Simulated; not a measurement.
# How long does r²SCAN take for CH3AlFO2?

CH3AlFO2 has 8 atoms, and is taken here with a charge of +1 and with spin multiplicity 1. A run at the r²SCAN-D4/def2-SVP level (89 basis functions) finished in 1.7 s, on 2 threads of an Arm Neoverse V1.

Neighbour distances include: Al–F 1.97 Å, Al–O 1.60 to 1.69 Å, Al–C 2.35 Å, C–F 1.46 Å. Single points, run with an electronic-structure code. Each one ran with 2 threads of an Arm Neoverse V1.
- r²SCAN-D4 (def2-SVP, 89 functions; no search from other starts): 1.7 s; energy −531.97678 hartree
- HF (STO-3G, 32 functions): 0.14 s; energy −523.80991 hartree

No ratio is drawn from the two times, since the runs differ in settings.

The r²SCAN-D4/def2-SVP run was launched with `dft run input.yaml --threads 2 --pin off --max-ram 4350MiB --events-out events.jsonl --progress --plain --runs-dir runs`.

Each time is the wall time of a single run on a shared host, where other jobs can slow it. The times of the program are those of a development build of December 2026. Unless noted, its times include a search for a lower state from other starts. The results hold for the settings shown, and need not be converged.
